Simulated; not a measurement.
# The cost of calculations on C2H8CuF2N2

C2H8CuF2N2 has 15 atoms, and is taken here with a charge of +1 and with spin multiplicity 1. A run at the PBE0-D4/def2-TZVP level (279 basis functions) needed 8.5 s, on 4 threads of an Arm Neoverse V1. Every run below took under a minute.

Neighbour distances include: Cu–F 1.82 Å, Cu–N 2.08 Å, C–N 1.46 Å, C–C 1.53 Å. Single points, run with an electronic-structure code. Settings: def2-TZVP (279 functions); no search from other starts. Hardware for each run: 4 threads of an Arm Neoverse V1.
- PBE-D4 (started from an earlier run): 4.8 s; energy −2030.00894 hartree, HOMO–LUMO gap 0.85 eV
- PBE0-D4: 8.5 s; energy −2029.98679 hartree, HOMO–LUMO gap 3.56 eV
- r²SCAN0-D4 (started from an earlier run): 14 s; energy −2030.33129 hartree, HOMO–LUMO gap 3.79 eV

No ratio to PBE-D4 is drawn for PBE0-D4 or r²SCAN0-D4, because of different settings or a start from an earlier run.

The PBE0-D4 run was launched with `dft run in.yaml --threads 4 --pin off --events-out ev --progress --plain --max-ram 4787MiB`.

Times are wall-clock times, each measured once on a host shared with other jobs, which makes it rough. The program was a development build of December 2026, and later builds may differ in speed. The results hold for the settings shown, and need not be converged.
